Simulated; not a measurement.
# How long does CCSD(T) take for SnGeH3F3?

SnGeH3F3 (SMILES [F][Sn]([F])([F])[GeH3]) has 8 atoms, and is taken here as neutral and with spin multiplicity 1. A run at the CCSD(T)/def2-SVP level (115 basis functions) needed 30 s, on 2 threads of an Intel Xeon Platinum 8259CL (Cascade Lake). Every run below took under a minute.

Neighbour distances: Sn–Ge 2.62 Å, Sn–F 1.95 Å, Ge–H 1.54 Å. Single points, run with an electronic-structure code. Settings: core potential. Hardware for each run: 2 threads of an Intel Xeon Platinum 8259CL (Cascade Lake).
- PBE0 (def2-TZVPD, 257 functions; also forces): 15 s; energy −2592.34057 hartree, HOMO–LUMO gap 7.04 eV, dipole 5.97 D
- MP2 (def2-TZVPP, 233 functions; 16 frozen orbitals): 12 s; energy −2590.35197 hartree, correlation energy −1.33258 hartree
- CCSD(T) (def2-SVP, 115 functions; 16 frozen orbitals): 30 s; energy −2589.29139 hartree, correlation energy −0.94033 hartree

No ratio to PBE0/def2-TZVPD is drawn for MP2/def2-TZVPP or CCSD(T)/def2-SVP, since the runs differ in settings.

Another geometry was used too. Neighbour distances: Sn–Ge 2.65 Å, Sn–F 2.01 Å, Ge–H 1.51 Å. Single point, computed with an electronic-structure code. Settings: def2-SVP (115 functions); no search from other starts; core potential. r²SCAN-D4 took 2.0 s on 2 threads of an Intel Xeon Platinum 8259CL (Cascade Lake). Result: energy −2592.16300 hartree, HOMO–LUMO gap 4.92 eV.

The CCSD(T)/def2-SVP run was launched with `dft run input.yaml --threads 2 --pin off --max-ram 4350MiB --events-out events.jsonl --progress --plain --runs-dir runs`.

Times are wall-clock times, each measured once on a host shared with other jobs, which makes it rough. The program was a development build of December 2026, and later builds may differ in speed. Unless noted, its times include a search for a lower state from other starts. The results hold for the settings shown, and need not be converged.
